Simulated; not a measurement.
# The cost of calculations on Si2PH2F

Si2PH2F (SMILES F[SiH+][SiH]=[P]) has 6 atoms, and is taken here with a charge of +1 and with spin multiplicity 2. A run at the r²SCAN-D4/def2-SVP level (78 basis functions) needed 4.2 s, on 1 thread of an Intel Xeon at 2.7 GHz. Every run below took under ten seconds.

Neighbour distances: Si–P 2.08 Å, Si–Si 2.33 Å, Si–F 1.60 Å, Si–H 1.46 to 1.48 Å. Single points, computed with an electronic-structure code. Settings: unrestricted. Each run used 1 thread of an Intel Xeon at 2.7 GHz.
- r²SCAN-D4 (def2-SVP, 78 functions; no search from other starts): 4.2 s; energy −1020.55382 hartree
- HF (STO-3G, 34 functions): 2.6 s; energy −1007.09444 hartree

No cost ratio is given, since the runs differ in settings. ⟨S²⟩ of the unrestricted determinant reaches 1.54, against 0.75 for a pure spin state.

The r²SCAN-D4/def2-SVP run was launched with `dft run input.yaml --threads 1 --pin off --max-ram 2610MiB --events-out events.jsonl --progress --plain --runs-dir runs`.

Each time is the wall time of a single run on a host shared with other jobs, which makes it rough. The program was a development build of December 2026, and later builds may differ in speed. Unless noted, its times include a search for a lower state from other starts. The results hold for the settings shown, and need not be converged.
